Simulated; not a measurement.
Timings for B2Cl2: PBE, CCSD(T) and more

B2Cl2 (SMILES [B]Cl.[B]Cl) has 4 atoms, and is taken here as neutral and with spin multiplicity 1. A run at the CCSD(T)/def2-SVPD level (94 basis functions) finished in 11 s, on 1 thread of an Intel Xeon at 2.5 GHz (Skylake/Cascade Lake).

Neighbour distances: B–Cl 1.58 Å. No bond of normal length joins BCl and BCl, which come within 3.42 Å. Single points, run with an electronic-structure code. Settings: def2-SVPD (94 functions). Each one ran with 1 thread of an Intel Xeon at 2.5 GHz (Skylake/Cascade Lake).

Method      Energy (hartree)  Correlation energy (hartree)  Wall time  Notes
PBE-D4      −969.16243        –                             2.6 s
SVWN5       −966.08437        –                             1.7 s
B97M-V      −969.40857        –                             9.9 s
HF          −967.91027        –                             1.9 s
B3LYP       −969.65747        –                             4.2 s
r²SCANh-D4  −969.51581        –                             6.3 s
ωB97M-V     −969.57346        –                             9.9 s
B2PLYP      −969.28302        –                             6.9 s      12 frozen orbitals
MP2         −968.33019        −0.41990                      3.6 s      12 frozen orbitals
RPA@PBE     −968.60486        −0.72398                      5.1 s      12 frozen orbitals
CCSD(T)     −968.39902        −0.48873                      11 s       12 frozen orbitals

At the same numerical settings on the same kind of machine, ωB97M-V took about 3.8 times as long as PBE-D4, B2PLYP about 2.6 times and MP2 about 1.4 times. No ratio to PBE-D4 is drawn for RPA@PBE or CCSD(T), since the runs differ in settings. MP2 gives 86 % of the correlation energy of CCSD(T).

The CCSD(T) run was launched with:
    dft run input.yaml --threads 1 --pin off --max-ram 2610MiB --events-out events.jsonl --progress --plain --runs-dir runs

Times are wall-clock times, each measured once on a host shared with other jobs, which makes it rough. The program was a development build of December 2026, and later builds may differ in speed. Unless noted, its times include a search for a lower state from other starts. Results belong to these settings; their convergence is not shown here.
